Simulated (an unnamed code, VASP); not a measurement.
What r²SCAN cost for PtAg2N2

The system is a crystal of composition PtAg2N2. A relaxation of cell and atoms at the r²SCAN+rVV10 level (5 atoms, 8×8×8 k mesh) took 1.8 min in the unnamed code, on 2 threads of an Arm Neoverse V1.

Starting cell: 5 atoms, space group Immm, edges of 5.062 Å, angles of 146°, 111.1° and 79.1°, 13.24 Å³ per atom. Relaxation of cell and atoms, run with the unnamed code. Settings: plane waves to 500 eV with PAW; an 8×8×8 k mesh; no spin polarisation. r²SCAN+rVV10 took 1.8 min on 2 threads of an Arm Neoverse V1. Result: relaxed volume 13.45 Å³/atom, no gap.

The cell is the same as at the start above. Single point with forces, stress and fields on a grid, run with VASP 6.6.1. Settings: plane waves to 600 eV with PAW (Ag, N, Pt); an 8×8×8 k mesh; no spin polarisation; PBEsol. Result: no gap, pressure −0.1 GPa, largest force 0.044 eV/Å.

The r²SCAN+rVV10 run was launched with:
    dft run input.yaml --threads 2 --pin off --max-ram 2211MiB --backend cpu --events-out ev --progress --plain --runs-dir out

Times are wall-clock times, each measured once on a shared host, where other jobs can slow it. The unnamed code was a development build of December 2026, and later builds may differ in speed. The results hold for the settings shown, and need not be converged.
